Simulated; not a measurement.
Timings for BH4OBr: PBE, CCSD(T) and more

BH4OBr has 7 atoms, and is taken here as neutral and with spin multiplicity 1. A run at the CCSD(T)/def2-TZVPP level (166 basis functions) finished in 50 s, on 2 threads of an AMD EPYC 7R43 (Zen 3). Every run below took under a minute.

Neighbour distances: B–Br 2.02 Å, B–O 1.63 Å, O–H 0.97 Å, B–H 1.19 Å. Single points, computed with an electronic-structure code. Hardware for each run: 2 threads of an AMD EPYC 7R43 (Zen 3).

Method     Basis                       Energy (hartree)  Correlation energy (hartree)  HOMO–LUMO gap (eV)  Wall time  Notes
LDA        def2-TZVPP (166 functions)  −2672.29548       –                             –                   1.3 s
PBE-D4     def2-TZVPP (166 functions)  −2676.19537       –                             –                   2.1 s
B97M-V     def2-TZVPP (166 functions)  −2676.23074       –                             –                   7.5 s
r²SCAN-D4  def2-TZVPP (166 functions)  −2676.63824       –                             –                   4.0 s
HF         STO-3G (32 functions)       −2645.23910       –                             –                   0.20 s
B3LYP-D4   def2-TZVPP (166 functions)  −2676.75270       –                             –                   2.8 s
PBE0-D4    def2-TZVPP (166 functions)  −2676.29553       –                             6.81                2.8 s
ωB97M-V    def2-TZVPP (166 functions)  −2676.51917       –                             –                   8.0 s
B2PLYP     def2-TZVPP (166 functions)  −2676.24734       –                             –                   4.7 s      11 frozen orbitals
MP2        def2-QZVPP (323 functions)  −2675.41835       −1.00080                      –                   16 s       11 frozen orbitals
RPA@PBE    def2-TZVPP (166 functions)  −2675.35736       −1.02964                      –                   4.0 s      11 frozen orbitals
CCSD(T)    def2-TZVPP (166 functions)  −2675.06309       −0.69968                      –                   50 s       11 frozen orbitals

At the same numerical settings on the same kind of machine, B2PLYP/def2-TZVPP took about 2.2 times as long as PBE-D4/def2-TZVPP, RPA@PBE/def2-TZVPP about 1.9 times and CCSD(T)/def2-TZVPP about 24 times. No ratio to PBE-D4/def2-TZVPP is drawn for MP2/def2-QZVPP, since the runs differ in settings.

The CCSD(T)/def2-TZVPP run was launched with:
    dft run in.yaml --threads 2 --pin off --events-out ev --progress --plain --max-ram 4352MiB

Times are wall-clock times, each measured once on a shared host, where other jobs can slow it. The program was a development build of December 2026, and later builds may differ in speed. Unless noted, its times include a search for a lower state from other starts. The results hold for the settings shown, and need not be converged.
